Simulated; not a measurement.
The cost of calculations on C4H2FNO3

C4H2FNO3 (SMILES N#CC1OC(=O)OC1F) has 11 atoms, and is taken here as neutral and with spin multiplicity 1. A run at the CCSD(T)/def2-SVP level (136 basis functions) finished in 86 s, on 2 threads of an Arm Neoverse V1. Every run below took under five minutes.

Neighbour distances include: C–F 1.35 Å, C–O 1.18 to 1.41 Å, C–N 1.16 Å, C–C 1.46 to 1.54 Å. Single points, run with an electronic-structure code. Each one ran with 2 threads of an Arm Neoverse V1.

Method   Basis                       Energy (hartree)  Correlation energy (hartree)  Wall time  Notes
MP2      def2-TZVPP (307 functions)  −533.05574        −1.72746                      19 s       9 frozen orbitals
CCSD(T)  def2-SVP (136 functions)    −532.13578        −1.44680                      86 s       9 frozen orbitals

No cost ratio is given, since the runs differ in settings.

Another geometry was used too. Neighbour distances include: C–F 1.36 Å, C–O 1.18 to 1.41 Å, C–N 1.14 Å, C–C 1.46 to 1.56 Å. Single point, run with an electronic-structure code. Settings: def2-SVP (136 functions); no search from other starts. r²SCAN-D4 took 1.9 s on 4 threads of an Arm Neoverse V1. Result: energy −533.20479 hartree.

The CCSD(T)/def2-SVP run was launched with:
    dft run input.yaml --threads 2 --pin off --max-ram 5220MiB --events-out events.jsonl --progress --plain --runs-dir runs

Each time is the wall time of a single run on a shared host, where other jobs can slow it. The program was a development build of December 2026, and later builds may differ in speed. Unless noted, its times include a search for a lower state from other starts. The results hold for the settings shown, and need not be converged.
